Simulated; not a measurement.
# The cost of calculations on C2H7AlB

C2H7AlB has 11 atoms, and is taken here as neutral and with spin multiplicity 2. A run at the r²SCAN-D4/def2-SVP level (95 basis functions) needed 2.8 s, on 2 threads of an Intel Xeon Platinum 8488C (Sapphire Rapids).

Neighbour distances include: Al–C 2.33 Å, Al–B 2.07 Å, C–C 1.53 Å, B–C 1.55 to 1.69 Å. Single points, computed with an electronic-structure code. Settings: unrestricted. Each run used 2 threads of an Intel Xeon Platinum 8488C (Sapphire Rapids).

| Method | Basis | Energy (hartree) | Wall time | Notes |
| --- | --- | --- | --- | --- |
| r²SCAN-D4 | def2-SVP (95 functions) | −347.36475 | 2.8 s | no search from other starts |
| HF | STO-3G (31 functions) | −342.16613 | 0.22 s |  |

No cost ratio is given, since the runs differ in settings.

The r²SCAN-D4/def2-SVP run was launched with `dft run input.yaml --threads 2 --pin off --max-ram 4350MiB --events-out events.jsonl --progress --plain --runs-dir runs`.

Times are wall-clock times, each measured once on a host shared with other jobs, which makes it rough. The program was a development build of December 2026, and later builds may differ in speed. Unless noted, its times include a search for a lower state from other starts. Results belong to these settings; their convergence is not shown here.
